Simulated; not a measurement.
# Timings for Be3Os: PBE, r²SCAN and more

The system is a crystal of composition Be3Os. A run at the r²SCAN level (4 atoms, 14×14×14 k mesh) took 82 s, on 1 thread of an Arm Neoverse V1.

Cell: 4 atoms, space group Pm-3m, edges of 3.384 Å, angles of 90°, 9.69 Å³ per atom. Single points with forces and stress, computed with an electronic-structure code. Settings: no spin polarisation.
- PBE (plane waves to 420 eV with PAW; 8×8×8 mesh): 0.45 s on 2 threads of an AMD EPYC 9R14 (Zen 4); no gap, pressure 0.2 GPa
- PBEsol (plane waves to 420 eV with PAW; 14×14×14 mesh; also bands on a path, DOS, Bader charges, populations and fields on a grid): 53 s on 1 thread of an Arm Neoverse V1; no gap, pressure −3.7 GPa
- r²SCAN (plane waves to 500 eV with PAW; 14×14×14 mesh; also bands on a path, DOS, Bader charges, populations and fields on a grid): 82 s on 1 thread of an Arm Neoverse V1; no gap, pressure −2.2 GPa

No ratio to PBE is drawn for r²SCAN, since the runs differ in hardware and settings.

The r²SCAN run was launched with `dft run input.yaml --threads 1 --pin off --max-ram 3072MiB --backend cpu --events-out ev --progress --plain --runs-dir out`.

Times are wall-clock times, each measured once on a host shared with other jobs, which makes it rough. The program was a development build of December 2026, and later builds may differ in speed. Results belong to these settings; their convergence is not shown here.
